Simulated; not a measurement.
# The cost of calculations on C2H5BF

C2H5BF (SMILES C=C[BH2-]F) has 9 atoms, and is taken here with a charge of −1 and with spin multiplicity 1. A run at the CCSD(T)/def2-SVPD level (123 basis functions) finished in 11 s, on 2 threads of an Arm Neoverse V2.

Neighbour distances include: B–F 1.47 Å, C–C 1.35 Å, B–C 1.62 Å, C–H 1.10 to 1.11 Å. Single points, computed with an electronic-structure code. Each run used 2 threads of an Arm Neoverse V2.
- PBE0 (def2-TZVPD, 196 functions; also forces): 3.6 s; energy −203.81660 hartree, HOMO–LUMO gap 5.71 eV
- MP2 (def2-TZVPPD, 236 functions; 4 frozen orbitals): 3.6 s; energy −203.60053 hartree, correlation energy −0.72008 hartree
- CCSD(T) (def2-SVPD, 123 functions; 4 frozen orbitals): 11 s; energy −203.30705 hartree, correlation energy −0.65621 hartree

No ratio to PBE0/def2-TZVPD is drawn for MP2/def2-TZVPPD or CCSD(T)/def2-SVPD, since the runs differ in settings.

Another geometry was used too. Neighbour distances include: B–F 1.45 Å, C–C 1.32 Å, B–C 1.62 Å, C–H 1.08 to 1.09 Å. Single point, run with an electronic-structure code. Settings: def2-SVPD (123 functions); no search from other starts. r²SCAN-D4 took 1.6 s on 2 threads of an Arm Neoverse V2. Result: energy −203.70861 hartree.

The CCSD(T)/def2-SVPD run was launched with `dft run input.yaml --threads 2 --pin off --max-ram 4350MiB --events-out events.jsonl --progress --plain --runs-dir runs`.

Each time is the wall time of a single run on a shared host, where other jobs can slow it. The program was a development build of December 2026, and later builds may differ in speed. Unless noted, its times include a search for a lower state from other starts. The results hold for the settings shown, and need not be converged.
